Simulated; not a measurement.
# Ga8Sb8H22: results and run times by method

Ga8Sb8H22 has 38 atoms, and is taken here with a charge of +1 and with spin multiplicity 2. A run at the PBE0-D4/def2-TZVP level (916 basis functions) finished in 32 s, on one NVIDIA H100 GPU and 4 threads of an AMD EPYC 7R13 (Zen 3).

Neighbour distances: Ga–Sb 2.65 to 2.72 Å, Sb–H 1.70 Å, Ga–H 1.56 to 1.57 Å. Single points, computed with an electronic-structure code. Settings: def2-TZVP (916 functions); unrestricted; no search from other starts; density fitting; core potential. Hardware for each run: one NVIDIA H100 GPU and 4 threads of an AMD EPYC 7R13 (Zen 3).

| Method | Energy (hartree) | Wall time | Notes |
| --- | --- | --- | --- |
| PBE-D4 | −17331.84125 | 16 s | started from an earlier run |
| PBE0-D4 | −17332.26663 | 32 s |  |

No cost ratio is given, since the runs differ in settings.

The PBE0-D4 run was launched with `dft run in.yaml --threads 4 --pin off --events-out ev --progress --plain --max-ram 66560MiB --backend cuda --devices 0, --max-vram 37GiB`.

Times are wall-clock times, each measured once on a shared host, where other jobs can slow it. Other jobs may have used the GPU too. The times of the program are those of a development build of December 2026. The results hold for the settings shown, and need not be converged.
